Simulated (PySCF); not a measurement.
# How long does PBE0 take for C7H10FO2?

C7H10FO2 (SMILES C=CC1CO[C+](C(C)F)O1) has 20 atoms, and is taken here with a charge of +1 and with spin multiplicity 1. An NMR calculation at the PBE0/pcSseg-1 level (220 basis functions) finished in 1.7 min in PySCF, on 1 thread of an Intel Xeon at 2.5 GHz. Every run below took under five minutes.

Neighbour distances: C–F 1.35 Å, C–O 1.27 to 1.47 Å, C–C 1.33 to 1.54 Å, C–H 1.09 to 1.11 Å. NMR calculation, computed with PySCF 2.14.0 (with in-house routines). Settings: pcSseg-1 (220 functions); density fitting; continuum solvent, acetonitrile. PBE0 took 1.7 min on 1 thread of an Intel Xeon at 2.5 GHz. Result: mean C shielding 77.6 ppm, mean H shielding 26.47 ppm, HOMO–LUMO gap 5.97 eV.

Another geometry was used too. Neighbour distances: C–F 1.35 Å, C–O 1.27 to 1.50 Å, C–C 1.33 to 1.54 Å, C–H 1.09 to 1.11 Å. Single point, run with PySCF 2.14.0 (with in-house routines). Settings: ma-def2-SVP (230 functions); density fitting. ωB97X-D3(BJ) took 20 s on 1 thread of an AMD EPYC 7R13 (Zen 3). Result: energy −522.55886 hartree, HOMO–LUMO gap 10.69 eV.

Times are wall-clock times, each measured once on a shared host, where other jobs can slow it. Results belong to these settings; their convergence is not shown here.
